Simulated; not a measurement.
# How long does CCSD(T) take for CH3AlClFGe?

CH3AlClFGe has 8 atoms, and is taken here as neutral and with spin multiplicity 1. A run at the CCSD(T)/def2-SVP level (111 basis functions) took 12 s, on 2 threads of an Intel Xeon Platinum 8259CL (Cascade Lake). Every run below took under a minute.

Neighbour distances include: Ge–Cl 2.37 Å, Ge–C 1.92 Å, Al–Cl 2.43 Å, Al–F 1.68 Å. Single points, run with an electronic-structure code. Each one ran with 2 threads of an Intel Xeon Platinum 8259CL (Cascade Lake).

| Method | Basis | Energy (hartree) | Correlation energy (hartree) | HOMO–LUMO gap (eV) | Dipole (D) | Wall time | Notes |
| --- | --- | --- | --- | --- | --- | --- | --- |
| PBE0 | def2-TZVPD (247 functions) | −2918.92404 | – | 4.15 | 4.44 | 14 s | also forces |
| MP2 | def2-TZVPP (236 functions) | −2916.96634 | −0.92220 | – | – | 8.1 s | 21 frozen orbitals |
| CCSD(T) | def2-SVP (111 functions) | −2916.14957 | −0.78354 | – | – | 12 s | 21 frozen orbitals |

No ratio to PBE0/def2-TZVPD is drawn for MP2/def2-TZVPP or CCSD(T)/def2-SVP, since the runs differ in settings.

Another geometry was used too. Neighbour distances include: Ge–Cl 2.27 Å, Ge–C 1.99 Å, Al–Cl 2.30 Å, Al–F 1.65 Å. Single point, run with an electronic-structure code. Settings: def2-SVP (111 functions); no search from other starts. r²SCAN-D4 took 2.2 s on 2 threads of an Intel Xeon Platinum 8259CL (Cascade Lake). Result: energy −2918.78771 hartree, HOMO–LUMO gap 2.28 eV.

The CCSD(T)/def2-SVP run was launched with `dft run input.yaml --threads 2 --pin off --max-ram 4350MiB --events-out events.jsonl --progress --plain --runs-dir runs`.

Times are wall-clock times, each measured once on a host shared with other jobs, which makes it rough. The program was a development build of December 2026, and later builds may differ in speed. Unless noted, its times include a search for a lower state from other starts. The results hold for the settings shown, and need not be converged.
